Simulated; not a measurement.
# What PBE and CCSDT(Q) cost for GeSO

GeSO has 3 atoms, and is taken here as neutral and with spin multiplicity 1. A run at the CCSDT(Q)/cc-pVDZ level (59 basis functions) finished in 11 s, on 1 thread of an Intel Xeon 6975P-C (Granite Rapids). Every run below took under a minute.

Neighbour distances: Ge–S 2.17 Å, Ge–O 1.81 Å, S–O 1.77 Å. Single points, run with an electronic-structure code. Each run used 1 thread of an Intel Xeon 6975P-C (Granite Rapids).

| Method | Basis | Energy (hartree) | Correlation energy (hartree) | HOMO–LUMO gap (eV) | Dipole (D) | Wall time | Notes |
| --- | --- | --- | --- | --- | --- | --- | --- |
| BLYP | cc-pVDZ (59 functions) | −2550.43328 | – | – | – | 0.84 s |  |
| PBE | cc-pVDZ (59 functions) | −2549.82180 | – | 1.65 | – | 1.2 s |  |
| B97M-V | cc-pVDZ (59 functions) | −2549.85455 | – | – | – | 2.6 s |  |
| r²SCAN | cc-pVDZ (59 functions) | −2550.29770 | – | – | 2.76 | 1.9 s | also forces |
| HF | cc-pVDZ (59 functions) | −2547.69506 | – | – | – | 0.63 s | unrestricted; no search from other starts |
| B3LYP | cc-pVDZ (59 functions) | −2550.43147 | – | – | – | 1.1 s |  |
| PBE0 | cc-pVDZ (59 functions) | −2549.89141 | – | 3.72 | 2.94 | 1.4 s | also forces |
| ωB97M-V | cc-pVDZ (59 functions) | −2550.22440 | – | 7.92 | 3.03 | 4.5 s | also forces |
| B2PLYP | cc-pVDZ (59 functions) | −2549.75726 | – | – | – | 1.5 s | 20 frozen orbitals |
| RPA@PBE | cc-pVDZ (59 functions) | −2548.26531 | −0.61453 | – | – | 1.5 s | 20 frozen orbitals |
| CCSD(T) | cc-pVDZ (59 functions) | −2548.11988 | −0.42481 | – | – | 2.2 s | 20 frozen orbitals; also forces |
| BCCD(T) | cc-pVDZ (59 functions) | −2548.12015 | −0.42509 | – | – | 1.4 s | 20 frozen orbitals |
| CCSDT | STO-3G (32 functions) | −2518.87849 | −0.15395 | – | – | 0.42 s | 20 frozen orbitals |
| CCSDT(Q) | cc-pVDZ (59 functions) | −2548.12300 | −0.42792 | – | – | 11 s | 20 frozen orbitals |

On like hardware and at like settings, RPA@PBE/cc-pVDZ took about 1.3 times as long as PBE/cc-pVDZ, BCCD(T)/cc-pVDZ about 1.2 times and CCSDT(Q)/cc-pVDZ about 8.6 times. No ratio to PBE/cc-pVDZ is drawn for some of the others, since the runs differ in settings. CCSDT(Q)/cc-pVDZ lies 3.12 millihartree below CCSD(T)/cc-pVDZ.

The CCSDT(Q)/cc-pVDZ run was launched with `dft run in.yaml --threads 1 --pin off --events-out ev --progress --plain --max-ram 2393MiB`.

Each time is the wall time of a single run on a shared host, where other jobs can slow it. The program was a development build of December 2026, and later builds may differ in speed. Unless noted, its times include a search for a lower state from other starts. The results hold for the settings shown, and need not be converged.
